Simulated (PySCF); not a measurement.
# C7H10ClO at 2 levels of theory: results, times and hardware

C7H10ClO (SMILES C=CC(C)(C#[O+])CCCl) has 19 atoms, and is taken here with a charge of +1 and with spin multiplicity 1. A run at the M06-2X/ma-def2-SVP level (216 basis functions) needed 92 s in PySCF, on 1 thread of an Intel Xeon at 2.5 GHz. Every run below took under five minutes.

Neighbour distances: C–Cl 1.79 Å, C–O 1.12 Å, C–C 1.32 to 1.56 Å, C–H 1.08 to 1.09 Å. Single points, computed with PySCF 2.14.0 (with in-house routines). Settings: density fitting. Hardware for each run: 1 thread of an Intel Xeon at 2.5 GHz.

| Method | Basis | Energy (hartree) | HOMO–LUMO gap (eV) | Wall time | Notes |
| --- | --- | --- | --- | --- | --- |
| TPSS-D3(BJ) | def2-SV(P) (150 functions) | −807.64058 | 3.60 | 64 s | continuum solvent, benzonitrile |
| M06-2X | ma-def2-SVP (216 functions) | −807.29183 | 7.28 | 92 s |  |

No ratio is drawn from the two times, since the runs differ in settings.

Each time is the wall time of a single run on a host shared with other jobs, which makes it rough. Results belong to these settings; their convergence is not shown here.
